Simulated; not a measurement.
C4H10MgO at 2 levels of theory: results, times and hardware

C4H10MgO has 16 atoms, and is taken here with a charge of −1 and with spin multiplicity 2. A run at the PBE0/def2-SVPD level (204 basis functions) finished in 14 s, on 2 threads of an Arm Neoverse V1. Every run below took under five minutes.

Neighbour distances include: Mg–O 1.78 Å, C–O 1.39 Å, C–C 1.53 Å, Mg–H 1.69 Å. Single point, run with an electronic-structure code. Settings: def2-SVPD (204 functions); unrestricted; no search from other starts. PBE0 took 14 s on 2 threads of an Arm Neoverse V1. Result: energy −433.14729 hartree.

Another geometry was used too. Neighbour distances include: Mg–O 1.77 Å, C–O 1.39 Å, C–C 1.53 Å, Mg–H 1.69 Å. Single point, computed with an electronic-structure code. Settings: aug-cc-pVDZ (232 functions); restricted open-shell. RPBE took 79 s on 4 threads of an Arm Neoverse V1. Result: energy −433.78015 hartree.

The PBE0/def2-SVPD run was launched with:
    dft run input.yaml --threads 2 --pin off --max-ram 6090MiB --events-out events.jsonl --progress --plain --runs-dir runs

Times are wall-clock times, each measured once on a host shared with other jobs, which makes it rough. The program was a development build of December 2026, and later builds may differ in speed. Unless noted, its times include a search for a lower state from other starts. Results belong to these settings; their convergence is not shown here.
